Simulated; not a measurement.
C6H8P2 at 2 levels of theory: results, times and hardware

C6H8P2 (SMILES Cc1pccpc1C) has 16 atoms, and is taken here as neutral and with spin multiplicity 1. A run at the r²SCAN-D4/def2-SVP level (160 basis functions) finished in 2.1 s, on 4 threads of an Arm Neoverse V2. Every run below took under ten seconds.

Neighbour distances: C–P 1.73 to 1.75 Å, C–C 1.37 to 1.51 Å, C–H 1.09 Å. Single points, computed with an electronic-structure code. Hardware for each run: 4 threads of an Arm Neoverse V2.

Method     Basis                     Energy (hartree)  Wall time  Notes
r²SCAN-D4  def2-SVP (160 functions)  −915.56776        2.1 s      no search from other starts
HF         STO-3G (56 functions)     −902.88133        0.24 s

No cost ratio is given, since the runs differ in settings.

The r²SCAN-D4/def2-SVP run was launched with:
    dft run input.yaml --threads 4 --pin off --max-ram 7830MiB --events-out events.jsonl --progress --plain --runs-dir runs

Each time is the wall time of a single run on a shared host, where other jobs can slow it. The program was a development build of December 2026, and later builds may differ in speed. Unless noted, its times include a search for a lower state from other starts. Results belong to these settings; their convergence is not shown here.
